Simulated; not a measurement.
C4H5Cl2F at 3 levels of theory: results, times and hardware

C4H5Cl2F (SMILES CC(F)(Cl)C=CCl) has 12 atoms, and is taken here as neutral and with spin multiplicity 1. A run at the CCSD(T)/def2-SVP level (131 basis functions) needed 17 s, on 4 threads of an Arm Neoverse V1. Every run below took under a minute.

Neighbour distances: C–Cl 1.73 to 1.84 Å, C–F 1.37 Å, C–C 1.33 to 1.52 Å, C–H 1.09 to 1.10 Å. Single points, computed with an electronic-structure code. Each one ran with 4 threads of an Arm Neoverse V1.

Method   Basis                       Energy (hartree)  Correlation energy (hartree)  Wall time  Notes
MP2      def2-TZVPP (309 functions)  −1174.20790       −1.28536                      8.1 s      15 frozen orbitals
CCSD(T)  def2-SVP (131 functions)    −1173.39604       −1.08843                      17 s       15 frozen orbitals

No cost ratio is given, since the runs differ in settings.

Another geometry was used too. Neighbour distances: C–Cl 1.71 to 1.81 Å, C–F 1.37 Å, C–C 1.32 to 1.52 Å, C–H 1.08 to 1.09 Å. Single point, computed with an electronic-structure code. Settings: def2-SVP (131 functions); no search from other starts. r²SCAN-D4 took 1.9 s on 4 threads of an Arm Neoverse V1. Result: energy −1174.98534 hartree.

The CCSD(T)/def2-SVP run was launched with:
    dft run input.yaml --threads 4 --pin off --max-ram 7830MiB --events-out events.jsonl --progress --plain --runs-dir runs

Each time is the wall time of a single run on a shared host, where other jobs can slow it. The times of the program are those of a development build of December 2026. Unless noted, its times include a search for a lower state from other starts. The results hold for the settings shown, and need not be converged.
